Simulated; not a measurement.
# Be7: results and run times by method

Be7 has 7 atoms, and is taken here as neutral and with spin multiplicity 1. A run at the CCSD(T)/def2-TZVPP level (133 basis functions) needed 23 s, on 4 threads of an Arm Neoverse V1, building on an earlier run. Every run below took under a minute.

Neighbour distances: Be–Be 2.00 to 2.26 Å. Single points, run with an electronic-structure code. Settings: no search from other starts; started from an earlier run. Each run used 4 threads of an Arm Neoverse V1.

| Method | Basis | Energy (hartree) | Correlation energy (hartree) | HOMO–LUMO gap (eV) | Dipole (D) | Wall time | Notes |
| --- | --- | --- | --- | --- | --- | --- | --- |
| PBE | def2-TZVP (133 functions) | −102.80160 | – | 0.97 | 0.97 | 1.2 s | also forces |
| r²SCAN | def2-TZVP (133 functions) | −102.93931 | – | 1.18 | – | 2.2 s |  |
| HF | def2-TZVP (133 functions) | −102.12770 | – | 6.07 | – | 0.95 s |  |
| BHLYP | def2-TZVP (133 functions) | −102.91096 | – | 3.62 | – | 1.5 s |  |
| PBE0 | def2-TZVP (133 functions) | −102.81948 | – | 2.30 | – | 1.2 s |  |
| CCSD(T) | def2-TZVPP (133 functions) | −102.77533 | −0.64762 | – | – | 23 s | no frozen orbitals |

No ratio to PBE/def2-TZVP is drawn for the higher levels, since the runs differ in settings.

The CCSD(T)/def2-TZVPP run was launched with `dft run in.yaml --threads 4 --pin off --events-out ev --progress --plain --max-ram 3916MiB`.

Times are wall-clock times, each measured once on a shared host, where other jobs can slow it. The program was a development build of December 2026, and later builds may differ in speed. The results hold for the settings shown, and need not be converged.
